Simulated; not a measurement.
# How long does PBE0 take for H3SO2?

H3SO2 (SMILES O[SH+]O) has 6 atoms, and is taken here with a charge of +1 and with spin multiplicity 3, which need not be its ground state. A run at the PBE0/def2-TZVPD level (153 basis functions) needed 8.4 s, on 1 thread of an Intel Xeon 6975P-C (Granite Rapids). Every run below took under ten seconds.

Neighbour distances: S–O 1.58 to 1.59 Å, S–H 1.37 Å, O–H 0.98 Å. Single point, run with an electronic-structure code. Settings: def2-TZVPD (153 functions); unrestricted. PBE0 took 8.4 s on 1 thread of an Intel Xeon 6975P-C (Granite Rapids). Result: energy −549.68367 hartree.

Another geometry was used too. Neighbour distances: S–O 1.58 Å, S–H 1.39 Å, O–H 0.97 Å. Single point, computed with an electronic-structure code. Settings: def2-SVP (61 functions); unrestricted; no search from other starts. r²SCAN-D4 took 1.3 s on 1 thread of an Intel Xeon 6975P-C (Granite Rapids). Result: energy −549.53946 hartree.

The PBE0/def2-TZVPD run was launched with `dft run input.yaml --threads 1 --pin off --max-ram 2610MiB --events-out events.jsonl --progress --plain --runs-dir runs`.

Each time is the wall time of a single run on a host shared with other jobs, which makes it rough. The program was a development build of December 2026, and later builds may differ in speed. Unless noted, its times include a search for a lower state from other starts. The results hold for the settings shown, and need not be converged.
